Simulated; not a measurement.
# What LDA and r²SCAN cost for Mo14Cu

The system is a supercell of composition Mo14Cu. A run at the r²SCAN level (15 atoms, 3×3×3 k mesh) needed 9.3 s, on 8 threads of an Intel Xeon 6975P-C (Granite Rapids).

Cell: 15 atoms, edges of 6.323 Å, angles of 90°, 16.85 Å³ per atom. Single points with forces, computed with an electronic-structure code. Settings: a 3×3×3 k mesh; no spin polarisation. Each one ran with 8 threads of an Intel Xeon 6975P-C (Granite Rapids).
- LDA (plane waves to 420 eV with PAW (an earlier set)): 4.3 s; no gap, largest force 0.156 eV/Å
- PBEsol (plane waves to 420 eV with PAW (an earlier set)): 4.2 s; no gap, largest force 0.096 eV/Å
- r²SCAN (plane waves to 500 eV with PAW (an earlier set)): 9.3 s; no gap, largest force 0.081 eV/Å

No ratio to LDA is drawn for r²SCAN, since the runs differ in settings.

The r²SCAN run was launched with `dft run input.yaml --threads 8 --pin off --max-ram 18841MiB --backend cpu --events-out ev --progress --plain --runs-dir out`.

Each time is the wall time of a single run on a shared host, where other jobs can slow it. The times of the program are those of a development build of December 2026. Results belong to these settings; their convergence is not shown here.
